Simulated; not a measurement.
# Si3 at 6 levels of theory: results, times and hardware

Si3 has 3 atoms, and is taken here with a charge of −1 and with spin multiplicity 2. A run at the CCSD(T)/def2-TZVPPD level (144 basis functions) finished in 11 s, on 4 threads of an Arm Neoverse V2, building on an earlier run. Every run below took under a minute.

Neighbour distances: Si–Si 2.19 Å. Single points, computed with an electronic-structure code. Settings: unrestricted; no search from other starts; started from an earlier run. Hardware for each run: 4 threads of an Arm Neoverse V2.

| Method | Basis | Energy (hartree) | Correlation energy (hartree) | Wall time | Notes |
| --- | --- | --- | --- | --- | --- |
| PBE-D4 | def2-TZVPD (129 functions) | −868.00821 | – | 12 s | also forces |
| r²SCAN-D4 | def2-TZVPD (129 functions) | −868.35322 | – | 17 s |  |
| B3LYP-D4 | def2-TZVPD (129 functions) | −868.49183 | – | 6.0 s |  |
| LC-ωPBE | def2-TZVPD (129 functions) | −868.10150 | – | 8.5 s |  |
| PBE0-D4 | def2-TZVPD (129 functions) | −868.06916 | – | 10 s |  |
| CCSD(T) | def2-TZVPPD (144 functions) | −867.08415 | −0.35367 | 11 s | 15 frozen orbitals |

No ratio to PBE-D4/def2-TZVPD is drawn for the higher levels, since the runs differ in settings. The highest filled level lies above zero in at least one run, where the extra charge is then held only by the finite basis. ⟨S²⟩ of the unrestricted determinant reaches 1.84, against 0.75 for a pure spin state. The T1 diagnostic reaches 0.082, so coupled cluster is less dependable here than usual.

The CCSD(T)/def2-TZVPPD run was launched with `dft run in.yaml --threads 4 --pin off --events-out ev --progress --plain --max-ram 3916MiB`.

Each time is the wall time of a single run on a shared host, where other jobs can slow it. The program was a development build of December 2026, and later builds may differ in speed. Results belong to these settings; their convergence is not shown here.
